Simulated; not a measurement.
What LDA and ωB97 cost for C4H7Cl

C4H7Cl (SMILES CC=C(C)Cl) has 12 atoms, and is taken here as neutral and with spin multiplicity 3, which need not be its ground state. A run at the ωB97/def2-mTZVP level (119 basis functions) needed 57 s, on 4 threads of an Arm Neoverse V2. Every run below took under a minute.

Neighbour distances: C–Cl 1.75 Å, C–C 1.33 to 1.49 Å, C–H 1.09 Å. Single points, computed with an electronic-structure code. Hardware for each run: 4 threads of an Arm Neoverse V2.

Method  Basis                         Energy (hartree)  Dipole (D)  Wall time  Notes
LDA     x2c-TZVPPall (264 functions)  −615.22764        –           6.0 s      restricted open-shell
BLYP    x2c-TZVPPall (264 functions)  −618.14051        1.36        21 s       unrestricted; scalar-relativistic; also forces
ωB97    def2-mTZVP (119 functions)    −616.68241        1.81        57 s       unrestricted; also forces

No ratio to LDA/x2c-TZVPPall is drawn for ωB97/def2-mTZVP, since the runs differ in settings.

The ωB97/def2-mTZVP run was launched with:
    dft run in.yaml --threads 4 --pin off --events-out ev --progress --plain --max-ram 10444MiB

Each time is the wall time of a single run on a host shared with other jobs, which makes it rough. The times of the program are those of a development build of December 2026. Unless noted, its times include a search for a lower state from other starts. The results hold for the settings shown, and need not be converged.
